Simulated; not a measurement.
# Cu5SnO2: results and run times by method

The system is a crystal of composition Cu5SnO2. A run at the r²SCAN level (8 atoms, 12×12×4 k mesh) took 57 s, on 1 thread of an Intel Xeon Platinum 8488C (Sapphire Rapids). Every run below took under a minute.

Cell: 8 atoms, space group P-3m1, edges of 3.119, 3.119 and 13.387 Å, angles of 90°, 90° and 120°, 14.10 Å³ per atom. Single points with forces and stress, computed with an electronic-structure code. Settings: no spin polarisation. Hardware for each run: 1 thread of an Intel Xeon Platinum 8488C (Sapphire Rapids).
- PBE (plane waves to 420 eV with PAW; 12×12×2 mesh): 17 s; no gap, pressure 0.0 GPa, largest force 0.012 eV/Å
- r²SCAN (plane waves to 500 eV with PAW; 12×12×4 mesh): 57 s; no gap, pressure −5.0 GPa, largest force 0.493 eV/Å

No cost ratio is given, since the runs differ in settings.

The r²SCAN run was launched with `dft run input.yaml --threads 1 --pin off --max-ram 2560MiB --backend cpu --events-out ev --progress --plain --runs-dir out`.

Times are wall-clock times, each measured once on a shared host, where other jobs can slow it. The times of the program are those of a development build of December 2026. Results belong to these settings; their convergence is not shown here.
